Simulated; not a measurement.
The cost of calculations on Mo23InS47

The system is a supercell of composition Mo23InS47 with a charge of +1 per cell. A run at the HSE06 level (71 atoms, 1×1×1 shifted k mesh) finished in 24 s, on one NVIDIA H100 GPU and 4 threads of an AMD EPYC 7R13 (Zen 3). Every run below took under a minute.

Cell: 71 atoms, edges of 10.816, 10.816 and 12.083 Å, angles of 90°, 90° and 120°, 17.24 Å³ per atom. Single points with forces, run with an electronic-structure code. Settings: a 1×1×1 shifted k mesh; no spin polarisation. Each run used one NVIDIA H100 GPU and 4 threads of an AMD EPYC 7R13 (Zen 3).

Method  Basis                         Gap (eV)  Largest force (eV/Å)  Wall time
r²SCAN  PAW (an earlier set), 500 eV  0.32      0.245                 6.0 s
HSE06   PAW (an earlier set), 420 eV  –         0.649                 24 s

No ratio is drawn from the two times, since the runs differ in settings. At one k point in this cell, the results of HSE06 may be off.

Each time is the wall time of a single run on a host shared with other jobs, which makes it rough. Other jobs may have used the GPU too. The program was a development build of December 2026, and later builds may differ in speed. Gaps lie between the cell's highest filled and lowest empty level on the k mesh. The results hold for the settings shown, and need not be converged.
